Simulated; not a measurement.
# What PBE and r²SCAN cost for InGa2As3

The system is a crystal of composition InGa2As3. A run at the r²SCAN level (12 atoms, 6×6×6 k mesh) took 4.2 min, on 4 threads of an Intel Xeon Platinum 8488C (Sapphire Rapids).

Cell: 12 atoms, space group Cmc2_1, edges of 7.194, 7.194 and 6.828 Å, angles of 90°, 90° and 60°, 25.50 Å³ per atom. Single points with forces and stress, computed with an electronic-structure code. Settings: no spin polarisation. Hardware for each run: 4 threads of an Intel Xeon Platinum 8488C (Sapphire Rapids).
- PBE (plane waves to 420 eV with PAW; 4×4×4 mesh): 13 s; no gap, pressure 0.1 GPa, largest force 0.015 eV/Å
- r²SCAN (plane waves to 500 eV with PAW; 6×6×6 mesh; also bands on a path, DOS, populations and fields on a grid): 4.2 min; gap 0.36 eV, pressure −2.4 GPa, largest force 0.025 eV/Å

No cost ratio is given, since the runs differ in settings.

The r²SCAN run was launched with `dft run input.yaml --threads 4 --pin off --max-ram 8192MiB --backend cpu --events-out ev --progress --plain --runs-dir out`.

Each time is the wall time of a single run on a host shared with other jobs, which makes it rough. The program was a development build of December 2026, and later builds may differ in speed. Gaps are read on the k mesh, which can miss the band edges. The results hold for the settings shown, and need not be converged.
